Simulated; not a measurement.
# How long does HSE06 take for Y14AlO24?

The system is a supercell of composition Y14AlO24 with a charge of −3 per cell. A run at the HSE06 level (39 atoms, 1×1×1 shifted k mesh) finished in 58 s, on 8 threads of an Arm Neoverse V2. Every run below took under a minute.

Cell: 39 atoms, edges of 9.229 Å, angles of 109.5°, 15.52 Å³ per atom. Single points with forces, run with an electronic-structure code. Settings: a 1×1×1 shifted k mesh; no spin polarisation. Each one ran with 8 threads of an Arm Neoverse V2.

| Method | Basis | Gap (eV) | Largest force (eV/Å) | Wall time |
| --- | --- | --- | --- | --- |
| LDA | PAW (an earlier set), 420 eV | 4.14 | 0.473 | 4.3 s |
| PBEsol | PAW (an earlier set), 420 eV | 4.20 | 0.248 | 4.3 s |
| r²SCAN | PAW (an earlier set), 500 eV | 4.74 | 0.194 | 7.4 s |
| HSE06 | PAW (an earlier set), 420 eV | 5.79 | 0.258 | 58 s |

With matching settings and hardware, HSE06 took about 14 times as long as LDA. No ratio to LDA is drawn for r²SCAN, since the runs differ in settings. The gap is 1.65 eV wider with HSE06 than with LDA.

The HSE06 run was launched with `dft run input.yaml --threads 8 --pin off --max-ram 18841MiB --backend cpu --events-out ev --progress --plain --runs-dir out`.

Times are wall-clock times, each measured once on a shared host, where other jobs can slow it. The times of the program are those of a development build of December 2026. Gaps lie between the cell's highest filled and lowest empty level on the k mesh. The 1×1×1 mesh is coarse, and a denser one would cost more. The results hold for the settings shown, and need not be converged.
